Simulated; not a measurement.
How long does CCSD(T) take for GeH3O?

GeH3O has 5 atoms, and is taken here with a charge of −1 and with spin multiplicity 1. A run at the CCSD(T)/def2-TZVPPD level (145 basis functions) took 15 s, on 2 threads of an Arm Neoverse V2.

Neighbour distances: Ge–O 1.90 Å, Ge–H 1.64 Å, O–H 0.96 Å. Single points, run with an electronic-structure code. Settings: def2-TZVPPD (145 functions). Each one ran with 2 threads of an Arm Neoverse V2.

Method     Energy (hartree)  Correlation energy (hartree)  HOMO–LUMO gap (eV)  Wall time  Notes
PBE-D4     −2153.70096       –                             –                   0.90 s
r²SCAN-D4  −2154.04734       –                             –                   1.9 s
B3LYP-D4   −2154.15605       –                             –                   1.3 s
PBE0-D4    −2153.75039       –                             4.46                1.2 s
ωB97M-V    −2153.94880       –                             –                   4.3 s
CCSD(T)    −2152.56968       −0.55648                      –                   15 s       10 frozen orbitals

With matching settings and hardware, ωB97M-V took about 2.2 times as long as r²SCAN-D4, and CCSD(T) about 7.6 times.

The CCSD(T) run was launched with:
    dft run in.yaml --threads 2 --pin off --events-out ev --progress --plain --max-ram 4352MiB

Each time is the wall time of a single run on a shared host, where other jobs can slow it. The times of the program are those of a development build of December 2026. Unless noted, its times include a search for a lower state from other starts. The results hold for the settings shown, and need not be converged.
